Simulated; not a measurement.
# C2H6KO at 11 levels of theory: results, times and hardware

C2H6KO has 10 atoms, and is taken here with a charge of +1 and with spin multiplicity 1. A run at the CCSD(T)/def2-TZVPPD level (252 basis functions) needed 2.0 min, on 4 threads of an Arm Neoverse V2. Every run below took under five minutes.

Neighbour distances: K–O 2.59 Å, C–O 1.42 Å, C–H 1.09 Å. Single points, run with an electronic-structure code. Hardware for each run: 4 threads of an Arm Neoverse V2.

| Method | Basis | Energy (hartree) | Correlation energy (hartree) | HOMO–LUMO gap (eV) | Wall time | Notes |
| --- | --- | --- | --- | --- | --- | --- |
| PBE-D4 | def2-TZVPPD (252 functions) | −754.45248 | – | – | 2.2 s |  |
| revPBE-D4 | def2-TZVPPD (252 functions) | −754.72830 | – | – | 2.2 s |  |
| B97M-V | def2-TZVPPD (252 functions) | −754.68906 | – | – | 10 s |  |
| r²SCAN-D4 | def2-TZVPPD (252 functions) | −754.74121 | – | – | 4.1 s |  |
| HF | STO-3G (34 functions) | −745.19221 | – | – | 0.10 s |  |
| B3LYP-D4 | def2-TZVPPD (252 functions) | −754.89407 | – | – | 2.8 s |  |
| HSE06-D4 | def2-TZVPPD (252 functions) | −754.50008 | – | – | 2.7 s |  |
| PBE0-D4 | def2-TZVPPD (252 functions) | −754.51720 | – | 7.07 | 2.6 s |  |
| B2PLYP | def2-TZVPPD (252 functions) | −754.59167 | – | – | 5.5 s | 8 frozen orbitals |
| MP2 | def2-QZVPPD (460 functions) | −754.02668 | −0.84157 | – | 20 s | 8 frozen orbitals |
| CCSD(T) | def2-TZVPPD (252 functions) | −753.98639 | −0.81964 | – | 2.0 min | 8 frozen orbitals |

On like hardware and at like settings, PBE0-D4/def2-TZVPPD took about 1.2 times as long as PBE-D4/def2-TZVPPD, B2PLYP/def2-TZVPPD about 2.5 times and CCSD(T)/def2-TZVPPD about 55 times. No ratio to PBE-D4/def2-TZVPPD is drawn for MP2/def2-QZVPPD, since the runs differ in settings.

The CCSD(T)/def2-TZVPPD run was launched with `dft run in.yaml --threads 4 --pin off --events-out ev --progress --plain --max-ram 9574MiB`.

Each time is the wall time of a single run on a host shared with other jobs, which makes it rough. The program was a development build of December 2026, and later builds may differ in speed. Unless noted, its times include a search for a lower state from other starts. Results belong to these settings; their convergence is not shown here.
